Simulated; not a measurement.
Timings for AlBNH: PBE, CCSDT(Q) and more

AlBNH has 4 atoms, and is taken here with a charge of +1 and with spin multiplicity 4, which need not be its ground state. A run at the CCSDT(Q)/cc-pVDZ level (51 basis functions) finished in 60 s, on 1 thread of an Arm Neoverse V2. Every run below took under five minutes.

Neighbour distances: Al–N 1.66 Å, Al–B 2.04 Å, N–H 1.01 Å. Single points, run with an electronic-structure code. Each one ran with 1 thread of an Arm Neoverse V2.

Method    Basis                     Energy (hartree)  Correlation energy (hartree)  Wall time  Notes
PBE       cc-pVDZ (51 functions)    −321.86188        –                             12 s       unrestricted
revPBE    cc-pVDZ (51 functions)    −322.03804        –                             12 s       unrestricted
r²SCAN    cc-pVDZ (51 functions)    −322.04249        –                             24 s       unrestricted
HF        cc-pVDZ (51 functions)    −321.20903        –                             1.9 s      unrestricted
B3LYP     cc-pVDZ (51 functions)    −322.13021        –                             6.0 s      unrestricted
PBE0      cc-pVDZ (51 functions)    −321.89651        –                             6.0 s      unrestricted
ωB97M-V   cc-pVDZ (51 functions)    −322.06200        –                             33 s       unrestricted
B2PLYP    cc-pVDZ (51 functions)    −321.91082        –                             10 s       7 frozen orbitals; unrestricted
MP2       cc-pVDZ (51 functions)    −321.84192        −0.21098                      0.30 s     no frozen orbitals; restricted open-shell; no search from other starts; scalar-relativistic
RPA@PBE   cc-pVDZ (51 functions)    −321.57521        −0.39171                      16 s       7 frozen orbitals; unrestricted
CCSD(T)   cc-pVDZ (51 functions)    −321.44605        −0.23702                      13 s       7 frozen orbitals; unrestricted
CCSD(T)   6-31++G** (67 functions)  −321.43448        −0.23927                      63 s       7 frozen orbitals; unrestricted; also forces
CCSDT(Q)  cc-pVDZ (51 functions)    −321.44831        −0.23928                      60 s       7 frozen orbitals; unrestricted

No ratio to PBE/cc-pVDZ is drawn for the higher levels, because of different settings or searches for a lower state. CCSDT(Q)/cc-pVDZ lies 2.26 millihartree below CCSD(T)/cc-pVDZ.

The CCSDT(Q)/cc-pVDZ run was launched with:
    dft run in.yaml --threads 1 --pin off --events-out ev --progress --plain --max-ram 2393MiB

Times are wall-clock times, each measured once on a host shared with other jobs, which makes it rough. The program was a development build of December 2026, and later builds may differ in speed. Unless noted, its times include a search for a lower state from other starts. The results hold for the settings shown, and need not be converged.
